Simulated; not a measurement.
# How long does r²SCAN take for C3H7AlBN?

C3H7AlBN has 13 atoms, and is taken here as neutral and with spin multiplicity 1. A run at the r²SCAN-D4/def2-SVP level (123 basis functions) finished in 1.2 s, on 2 threads of an Intel Xeon 6975P-C (Granite Rapids).

Neighbour distances include: Al–C 2.01 to 2.02 Å, Al–B 2.47 Å, C–N 1.15 Å, C–C 1.43 Å. Single points, run with an electronic-structure code. Hardware for each run: 2 threads of an Intel Xeon 6975P-C (Granite Rapids).
- r²SCAN-D4 (def2-SVP, 123 functions; no search from other starts): 1.2 s; energy −440.15033 hartree, HOMO–LUMO gap 4.22 eV
- HF (STO-3G, 41 functions): 0.14 s; energy −433.40898 hartree

No cost ratio is given, since the runs differ in settings.

The r²SCAN-D4/def2-SVP run was launched with `dft run input.yaml --threads 2 --pin off --max-ram 5220MiB --events-out events.jsonl --progress --plain --runs-dir runs`.

Times are wall-clock times, each measured once on a host shared with other jobs, which makes it rough. The times of the program are those of a development build of December 2026. Unless noted, its times include a search for a lower state from other starts. Results belong to these settings; their convergence is not shown here.
